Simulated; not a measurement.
C2Br2NiO2 at 7 levels of theory: results, times and hardware

C2Br2NiO2 has 7 atoms, and is taken here as neutral and with spin multiplicity 1. A run at the RPA@PBE/def2-TZVP level (265 basis functions) took 12 s, on 4 threads of an Arm Neoverse V1, building on an earlier run. Every run below took under a minute.

Neighbour distances: Ni–Br 2.31 Å, Ni–C 1.80 Å, C–O 1.15 Å. Single points, run with an electronic-structure code. Settings: def2-TZVP (265 functions); no search from other starts; started from an earlier run. Each run used 4 threads of an Arm Neoverse V1.

Method     Energy (hartree)  Correlation energy (hartree)  HOMO–LUMO gap (eV)  Wall time  Notes
LDA        −6872.04920       –                             1.63                2.4 s
revPBE-D4  −6882.96958       –                             1.71                4.1 s
r²SCAN-D4  −6883.38767       –                             2.02                9.5 s
BHLYP-D4   −6883.29701       –                             7.06                12 s
PBE0-D4    −6882.43246       –                             4.42                11 s
MP2        −6879.23768       −1.96164                      –                   19 s       27 frozen orbitals
RPA@PBE    −6879.93539       −2.87714                      –                   12 s       27 frozen orbitals

No ratio to LDA is drawn for the higher levels, because of a start from an earlier run.

The RPA@PBE run was launched with:
    dft run in.yaml --threads 4 --pin off --events-out ev --progress --plain --max-ram 4787MiB

Each time is the wall time of a single run on a shared host, where other jobs can slow it. The times of the program are those of a development build of December 2026. The results hold for the settings shown, and need not be converged.
